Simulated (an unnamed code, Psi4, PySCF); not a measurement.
How long does MP2 take for C2H2Cl?

C2H2Cl (SMILES C=[C]Cl) has 5 atoms, and is taken here as neutral and with spin multiplicity 2.

Neighbour distances: C–Cl 1.65 Å, C–C 1.30 Å, C–H 1.08 to 1.09 Å. Single points, computed with the unnamed code. Settings: STO-3G (21 functions); unrestricted. Each run used 1 thread of an Arm Neoverse V1.

Method    Energy (hartree)  Correlation energy (hartree)  Wall time  Notes
PBE       −531.21579        –                             1.9 s
SVWN5     −529.26193        –                             1.1 s
r²SCAN    −531.47713        –                             5.7 s
HF        −530.43284        –                             0.16 s
B3LYP     −531.51278        –                             2.0 s
PBE0      −531.30186        –                             2.0 s
r²SCAN0   −531.48518        –                             5.7 s
B2PLYP    −531.22653        –                             2.1 s      7 frozen orbitals
MP2       −530.52016        −0.08732                      0.16 s     7 frozen orbitals
RPA@PBE   −530.62331        −0.21392                      2.3 s      7 frozen orbitals
CCSD(T)   −530.56805        −0.13521                      0.32 s     7 frozen orbitals
CCSDT     −530.56862        −0.13577                      1.3 s      7 frozen orbitals
CCSDT(Q)  −530.56893        −0.13609                      1.8 s      7 frozen orbitals
CCSDTQ    −530.56896        −0.13612                      91 s       7 frozen orbitals
full CI   −530.56898        –                             64 s       7 frozen orbitals

No ratio to PBE is drawn for the higher levels, because of different settings or searches for a lower state. ⟨S²⟩ of the unrestricted determinant reaches 1.08, against 0.75 for a pure spin state. CCSDTQ lies 0.91 millihartree below CCSD(T). The T1 diagnostic reaches 0.046, so coupled cluster is less dependable here than usual.

Another geometry was used too. Neighbour distances: C–Cl 1.67 Å, C–C 1.32 Å, C–H 1.09 to 1.10 Å. Single points, run with PySCF 2.14.0 (with in-house routines). Settings: def2-TZVP (111 functions); unrestricted; density fitting. Each one ran with 1 thread of an Intel Xeon Platinum 8581C (Emerald Rapids).

Method        Energy (hartree)  Dipole (D)
PBE-D3(BJ)    −537.26619        0.82
TPSS-D3(BJ)   −537.59495        0.85
HF            −536.35283        1.14
B3LYP-D3(BJ)  −537.57526        0.85

No ratio to PBE-D3(BJ) is drawn for TPSS-D3(BJ) or B3LYP-D3(BJ), because of different settings or a very short run. ⟨S²⟩ of the unrestricted determinant reaches 0.97, against 0.75 for a pure spin state.

Neighbour distances: C–Cl 1.65 Å, C–C 1.30 Å, C–H 1.08 to 1.09 Å. Single points, run with Psi4 1.11. Settings: unrestricted.

Method  Basis                   Energy (hartree)  Correlation energy (hartree)  Dipole (D)  Notes
SVWN5   6-31G* (50 functions)   −535.26233        –                             0.89        also forces
TPSS    6-31G (35 functions)    −537.48039        –                             1.08        also forces
HF      6-31G* (50 functions)   −536.28907        –                             1.22        also forces
B3LYP   6-31G* (50 functions)   −537.49730        –                             0.89        also forces
MP2     pcseg-1 (56 functions)  −536.61263        −0.35987                      –           7 frozen orbitals

⟨S²⟩ of the unrestricted determinant reaches 0.95, against 0.75 for a pure spin state.

The MP2/pcseg-1 run was launched with:
    python calc.py

Each time is the wall time of a single run on a host shared with other jobs, which makes it rough. The times of the unnamed code are those of a development build of December 2026. Unless noted, its times include a search for a lower state from other starts. Results belong to these settings; their convergence is not shown here.
